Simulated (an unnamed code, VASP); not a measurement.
# The cost of calculations on KCd3

The system is a crystal of composition KCd3. A run at the r²SCAN level (4 atoms, 4×4×4 k mesh) took 6.2 min in VASP, with 1 MPI rank on an AMD EPYC (Zen 5).

Starting cell: 4 atoms, space group Pm-3m, edges of 5.125 Å, angles of 90°, 33.65 Å³ per atom. Relaxation of cell and atoms, run with the unnamed code. Settings: plane waves to 420 eV with PAW; a 4×4×4 k mesh; no spin polarisation; PBE. Result: relaxed volume 98.71 Å³/atom, no gap.

Another cell: 4 atoms, space group Pm-3m, edges of 7.128 Å, angles of 90°, 90.55 Å³ per atom. Single point, run with VASP 6.6.1. Settings: plane waves to 550 eV with PAW (Cd, K_sv); a 4×4×4 k mesh; no spin polarisation. r²SCAN took 6.2 min with 1 MPI rank on an AMD EPYC (Zen 5). Result: no gap, pressure 0.0 GPa.

The time of r²SCAN includes a first step with PBE, which took 80 s.

Each step of the r²SCAN run was launched with `mpirun -np 1 vasp_std > vasp.out`.

Times are wall-clock times, each measured once on a host shared with other jobs, which makes it rough. The unnamed code was a development build of December 2026. The results hold for the settings shown, and need not be converged.
